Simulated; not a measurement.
# C3H5Cl: results and run times by method

C3H5Cl (SMILES C1=CC1.Cl) has 9 atoms, and is taken here as neutral and with spin multiplicity 1. A run at the r²SCAN-D4/def2-SVP level (85 basis functions) needed 1.1 s, on 2 threads of an Arm Neoverse V2. Every run below took under ten seconds.

Neighbour distances: C–C 1.30 to 1.51 Å, Cl–H 1.29 Å, C–H 1.06 to 1.09 Å. No bond of normal length joins C3H4 and HCl, which come within 2.20 Å. Single points, run with an electronic-structure code. Each run used 2 threads of an Arm Neoverse V2.
- r²SCAN-D4 (def2-SVP, 85 functions; no search from other starts): 1.1 s; energy −577.08773 hartree
- HF (STO-3G, 29 functions): 0.08 s; energy −569.53499 hartree

No cost ratio is given, since the runs differ in settings.

The r²SCAN-D4/def2-SVP run was launched with `dft run input.yaml --threads 2 --pin off --max-ram 4350MiB --events-out events.jsonl --progress --plain --runs-dir runs`.

Times are wall-clock times, each measured once on a host shared with other jobs, which makes it rough. The program was a development build of December 2026, and later builds may differ in speed. Unless noted, its times include a search for a lower state from other starts. Results belong to these settings; their convergence is not shown here.
